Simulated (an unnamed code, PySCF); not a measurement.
How long does CCSD(T) take for C4H3ClN2?

C4H3ClN2 (SMILES Clc1ccncn1) has 10 atoms, and is taken here as neutral and with spin multiplicity 1. A run at the CCSD(T)/def2-SVP level (117 basis functions) finished in 14 s in the unnamed code, on 2 threads of an Intel Xeon at 2.7 GHz.

Neighbour distances: C–Cl 1.74 Å, C–N 1.32 to 1.34 Å, C–C 1.39 to 1.40 Å, C–H 1.09 to 1.10 Å. Single points, computed with the unnamed code. Each run used 2 threads of an Intel Xeon at 2.7 GHz.

Method   Basis                       Energy (hartree)  Correlation energy (hartree)  Wall time  Notes
MP2      def2-TZVPP (270 functions)  −722.91226        −1.19625                      10 s       11 frozen orbitals
CCSD(T)  def2-SVP (117 functions)    −722.29590        −1.03595                      14 s       11 frozen orbitals

No cost ratio is given, since the runs differ in settings.

Another geometry was used too. Neighbour distances: C–Cl 1.71 Å, C–N 1.32 to 1.33 Å, C–C 1.39 Å, C–H 1.08 Å. NMR calculation with field gradients, run with PySCF 2.14.0 (with in-house routines). Settings: pcSseg-1 (141 functions); density fitting; PBE0. Result: mean C shielding 29.3 ppm, mean H shielding 23.20 ppm, HOMO–LUMO gap 6.34 eV.

Another geometry was used too. Neighbour distances: C–Cl 1.72 Å, C–N 1.32 to 1.33 Å, C–C 1.39 Å, C–H 1.08 Å. Single point, run with the unnamed code. Settings: def2-SVP (117 functions); no search from other starts. r²SCAN-D4 took 2.7 s on 2 threads of an Arm Neoverse V2. Result: energy −723.41014 hartree, HOMO–LUMO gap 4.26 eV.

The CCSD(T)/def2-SVP run was launched with:
    dft run input.yaml --threads 2 --pin off --max-ram 4350MiB --events-out events.jsonl --progress --plain --runs-dir runs

Times are wall-clock times, each measured once on a host shared with other jobs, which makes it rough. The unnamed code was a development build of December 2026, and later builds may differ in speed. Unless noted, its times include a search for a lower state from other starts. The results hold for the settings shown, and need not be converged.
